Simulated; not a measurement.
# How long does r²SCAN take for Fe3N?

The system is a crystal of composition Fe3N. A relaxation of cell and atoms at the r²SCAN level (4 atoms, 6×6×6 k mesh) took 42 s, on 1 thread of a virtual AMD Turin (Zen 5).

Starting cell: 4 atoms, space group Pm-3m, edges of 3.381 Å, angles of 90°, 9.66 Å³ per atom. Relaxations of cell and atoms, computed with an electronic-structure code. Further output: populations. Settings: a 6×6×6 k mesh; spin-polarised.

| Method | Basis | Relaxed volume (Å³/atom) | Gap (eV) | Net moment (μB) | Wall time | Hardware |
| --- | --- | --- | --- | --- | --- | --- |
| PBE | PAW, 420 eV | 10.75 | none | 9.06 | 13 s | 1 thread, Intel Xeon 6975P-C (Granite Rapids) |
| r²SCAN | PAW, 500 eV | 10.51 | none | 9.26 | 42 s | 1 thread, virtual AMD Turin (Zen 5) |

No ratio is drawn from the two times, since the runs differ in hardware and settings.

The r²SCAN run was launched with `dft run input.yaml --threads 1 --pin off --max-ram 3072MiB --backend cpu --events-out ev --progress --plain --runs-dir out`.

Each time is the wall time of a single run on a host shared with other jobs, which makes it rough. The program was a development build of December 2026, and later builds may differ in speed. Some runs may not have reached the lowest state. Results belong to these settings; their convergence is not shown here.
